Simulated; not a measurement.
Timings for AsNH: PBE, CCSD(T) and more

AsNH has 3 atoms, and is taken here as neutral and with spin multiplicity 4, which need not be its ground state. A run at the CCSD(T)/def2-QZVPP level (176 basis functions) finished in 92 s, on 1 thread of an Arm Neoverse V1. Every run below took under five minutes.

Neighbour distances: As–N 1.93 Å, N–H 1.03 Å. Single points, computed with an electronic-structure code. Settings: def2-QZVPP (176 functions). Each run used 1 thread of an Arm Neoverse V1.

Method   Energy (hartree)  Correlation energy (hartree)  Wall time  Notes
BLYP     −2291.21601       –                             11 s       unrestricted
PBE      −2290.77428       –                             11 s       unrestricted
B97M-V   −2290.74373       –                             43 s       unrestricted
r²SCAN   −2291.13578       –                             13 s       unrestricted
HF       −2289.23107       –                             14 s       unrestricted
B3LYP    −2291.21659       –                             9.0 s      unrestricted
PBE0     −2290.83782       –                             8.5 s      unrestricted
ωB97M-V  −2291.02488       –                             49 s       unrestricted
B2PLYP   −2290.72206       –                             16 s       15 frozen orbitals; unrestricted
CCSD(T)  −2289.54565       −0.32573                      92 s       15 frozen orbitals; restricted open-shell

No ratio to PBE is drawn for the higher levels, because of different settings or searches for a lower state.

The CCSD(T) run was launched with:
    dft run in.yaml --threads 1 --pin off --events-out ev --progress --plain --max-ram 2393MiB

Each time is the wall time of a single run on a host shared with other jobs, which makes it rough. The program was a development build of December 2026, and later builds may differ in speed. Unless noted, its times include a search for a lower state from other starts. The results hold for the settings shown, and need not be converged.
